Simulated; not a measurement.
# What PBE and r²SCAN cost for Cu2SnO2

The system is a crystal of composition Cu2SnO2. A run at the r²SCAN level (5 atoms, 12×12×4 k mesh) needed 36 s, on 1 thread of an Intel Xeon Platinum 8259CL (Cascade Lake). Every run below took under five minutes.

Starting cell: 5 atoms, space group P-3m1, edges of 3.268, 3.268 and 7.921 Å, angles of 90°, 90° and 120°, 14.65 Å³ per atom. Relaxation of cell and atoms, computed with an electronic-structure code. Settings: plane waves to 420 eV with PAW; a 12×12×4 k mesh; no spin polarisation. PBE took 97 s on 1 thread of an Intel Xeon Platinum 8259CL (Cascade Lake). Result: relaxed volume 14.61 Å³/atom, no gap.

Another cell: 5 atoms, space group P-3m1, edges of 3.244, 3.244 and 8.014 Å, angles of 90°, 90° and 120°, 14.61 Å³ per atom. Single point with forces and stress, run with an electronic-structure code. Settings: plane waves to 500 eV with PAW; a 12×12×4 k mesh; no spin polarisation. r²SCAN took 36 s on 1 thread of an Intel Xeon Platinum 8259CL (Cascade Lake). Result: no gap, pressure −5.1 GPa, largest force 0.418 eV/Å.

The r²SCAN run was launched with `dft run input.yaml --threads 1 --pin off --max-ram 2560MiB --backend cpu --events-out ev --progress --plain --runs-dir out`.

Times are wall-clock times, each measured once on a host shared with other jobs, which makes it rough. The times of the program are those of a development build of December 2026. The results hold for the settings shown, and need not be converged.
